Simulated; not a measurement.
# What PBE and MP2 cost for Co2S2

Co2S2 has 4 atoms, and is taken here as neutral and with spin multiplicity 3, which need not be its ground state. A run at the MP2/def2-TZVP level (164 basis functions) took 35 s, on 4 threads of an AMD EPYC 7R43 (Zen 3), building on an earlier run. Every run below took under five minutes.

Neighbour distances: Co–Co 2.34 Å, Co–S 2.11 to 2.19 Å. Single points, run with an electronic-structure code. Settings: unrestricted; no search from other starts. Hardware for each run: 4 threads of an AMD EPYC 7R43 (Zen 3).

| Method | Basis | Energy (hartree) | Correlation energy (hartree) | Wall time | Notes |
| --- | --- | --- | --- | --- | --- |
| LDA | def2-TZVP (164 functions) | −3554.28839 | – | 4.7 s | started from an earlier run |
| PBE-D4 | def2-TZVP (164 functions) | −3561.29950 | – | 15 s | started from an earlier run |
| r²SCAN-D4 | def2-TZVP (164 functions) | −3562.00137 | – | 78 s | started from an earlier run |
| HF | STO-3G (54 functions) | −3519.17633 | – | 6.5 s |  |
| HSE06-D4 | def2-TZVP (164 functions) | −3561.27746 | – | 22 s | started from an earlier run |
| PBE0-D4 | def2-TZVP (164 functions) | −3561.30201 | – | 85 s | started from an earlier run |
| MP2 | def2-TZVP (164 functions) | −3559.26252 | −1.39844 | 35 s | 20 frozen orbitals; started from an earlier run |

No ratio to PBE-D4/def2-TZVP is drawn for the higher levels, because of a start from an earlier run. ⟨S²⟩ of the unrestricted determinant reaches 5.86, against 2.00 for a pure spin state.

The MP2/def2-TZVP run was launched with `dft run in.yaml --threads 4 --pin off --events-out ev --progress --plain --max-ram 4787MiB`.

Times are wall-clock times, each measured once on a host shared with other jobs, which makes it rough. The times of the program are those of a development build of December 2026. The results hold for the settings shown, and need not be converged.
